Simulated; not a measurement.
# The cost of calculations on C32H20ClN4Rh

C32H20ClN4Rh has 58 atoms, and is taken here with a charge of +1 and with spin multiplicity 2. A run at the PBE0-D4/def2-TZVP level (1313 basis functions) finished in 38 s, on one NVIDIA H100 GPU and 4 threads of an AMD EPYC 7R13 (Zen 3). Every run below took under a minute.

Neighbour distances include: Rh–Cl 2.28 Å, Rh–N 2.04 Å, C–N 1.38 Å, C–C 1.37 to 1.50 Å. Single points, computed with an electronic-structure code. Settings: def2-TZVP (1313 functions); unrestricted; no search from other starts; density fitting; core potential. Each run used one NVIDIA H100 GPU and 4 threads of an AMD EPYC 7R13 (Zen 3).
- PBE-D4 (started from an earlier run): 52 s; energy −2019.80992 hartree
- r²SCAN-D4 (started from an earlier run): 50 s; energy −2020.90622 hartree
- PBE0-D4: 38 s; energy −2019.85762 hartree

No ratio to PBE-D4 is drawn for r²SCAN-D4 or PBE0-D4, because of different settings or a start from an earlier run.

The PBE0-D4 run was launched with `dft run in.yaml --threads 4 --pin off --events-out ev --progress --plain --max-ram 46080MiB --backend cuda --devices 0, --max-vram 37GiB`.

Times are wall-clock times, each measured once on a shared host, where other jobs can slow it. Other jobs may have used the GPU too. The program was a development build of December 2026, and later builds may differ in speed. The results hold for the settings shown, and need not be converged.
